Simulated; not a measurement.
# CH6B2Si: results and run times by method

CH6B2Si has 10 atoms, and is taken here as neutral and with spin multiplicity 1. A run at the CCSD(T)/def2-SVP level (90 basis functions) needed 22 s, on 1 thread of an AMD EPYC (Zen 3). Every run below took under a minute.

Neighbour distances include: B–Si 2.20 Å, B–C 1.43 Å, B–B 1.70 Å, Si–H 1.49 Å. Single points, computed with an electronic-structure code. Each run used 1 thread of an AMD EPYC (Zen 3).

| Method | Basis | Energy (hartree) | Correlation energy (hartree) | Wall time | Notes |
| --- | --- | --- | --- | --- | --- |
| MP2 | def2-TZVPP (219 functions) | −380.13416 | −0.50031 | 21 s | 8 frozen orbitals |
| CCSD(T) | def2-SVP (90 functions) | −379.91474 | −0.48124 | 22 s | 8 frozen orbitals |

No ratio is drawn from the two times, since the runs differ in settings. A busy host probably lengthened the runs of MP2/def2-TZVPP and CCSD(T)/def2-SVP.

The CCSD(T)/def2-SVP run was launched with `dft run input.yaml --threads 1 --pin off --max-ram 2610MiB --events-out events.jsonl --progress --plain --runs-dir runs`.

Times are wall-clock times, each measured once on a host shared with other jobs, which makes it rough. The program was a development build of December 2026, and later builds may differ in speed. Unless noted, its times include a search for a lower state from other starts. Results belong to these settings; their convergence is not shown here.
